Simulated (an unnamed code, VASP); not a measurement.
# Zr2P at 2 levels of theory: results, times and hardware

The system is a crystal of composition Zr2P. A relaxation of cell and atoms at the r²SCAN level (6 atoms, 6×6×10 k mesh) needed 2.5 min in the unnamed code, on 1 thread of an Intel Xeon at 2.7 GHz.

Starting cell: 6 atoms, space group P4_2/mnm, edges of 5.989, 5.989 and 3.698 Å, angles of 90°, 22.11 Å³ per atom. Relaxation of cell and atoms, computed with the unnamed code. Settings: plane waves to 500 eV with PAW; a 6×6×10 k mesh; no spin polarisation. r²SCAN took 2.5 min on 1 thread of an Intel Xeon at 2.7 GHz. Result: relaxed volume 22.11 Å³/atom, no gap.

Starting cell: 6 atoms, space group P4_2/mnm, edges of 5.992, 5.992 and 3.696 Å, angles of 90°, 22.12 Å³ per atom. Relaxation of cell and atoms, computed with VASP 6.6.1. Settings: plane waves to 500 eV with PAW (P, Zr_sv); a 6×6×10 k mesh; no spin polarisation; PBE with 1 MPI rank on an Intel Xeon (Emerald Rapids). Result: relaxed volume 22.15 Å³/atom, no gap.

The r²SCAN run was launched with `dft run input.yaml --threads 1 --pin off --max-ram 2560MiB --backend cpu --events-out ev --progress --plain --runs-dir out`.

Times are wall-clock times, each measured once on a host shared with other jobs, which makes it rough. The unnamed code was a development build of December 2026, and later builds may differ in speed. The results hold for the settings shown, and need not be converged.
